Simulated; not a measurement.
# The cost of calculations on C3H8O4S

C3H8O4S (SMILES COC(C)S(=O)(=O)O) has 16 atoms, and is taken here as neutral and with spin multiplicity 1. A run at the CCSD(T)/def2-SVP level (156 basis functions) finished in 68 s, on 4 threads of an Arm Neoverse V1. Every run below took under five minutes.

Neighbour distances include: S–O 1.45 to 1.64 Å, C–S 1.86 Å, C–O 1.39 to 1.42 Å, C–C 1.51 Å. Single points, computed with an electronic-structure code. Each run used 4 threads of an Arm Neoverse V1.
- MP2 (def2-TZVPP, 371 functions; 12 frozen orbitals): 14 s; energy −817.05186 hartree, correlation energy −1.66789 hartree
- CCSD(T) (def2-SVP, 156 functions; 12 frozen orbitals): 68 s; energy −816.08814 hartree, correlation energy −1.40817 hartree

No cost ratio is given, since the runs differ in settings.

Another geometry was used too. Neighbour distances include: S–O 1.43 to 1.61 Å, C–S 1.85 Å, C–O 1.38 to 1.42 Å, C–C 1.51 Å. Single point, computed with an electronic-structure code. Settings: def2-SVP (156 functions); no search from other starts. r²SCAN-D4 took 2.5 s on 4 threads of an Arm Neoverse V1. Result: energy −817.46024 hartree.

The CCSD(T)/def2-SVP run was launched with `dft run input.yaml --threads 4 --pin off --max-ram 7830MiB --events-out events.jsonl --progress --plain --runs-dir runs`.

Each time is the wall time of a single run on a host shared with other jobs, which makes it rough. The times of the program are those of a development build of December 2026. Unless noted, its times include a search for a lower state from other starts. Results belong to these settings; their convergence is not shown here.
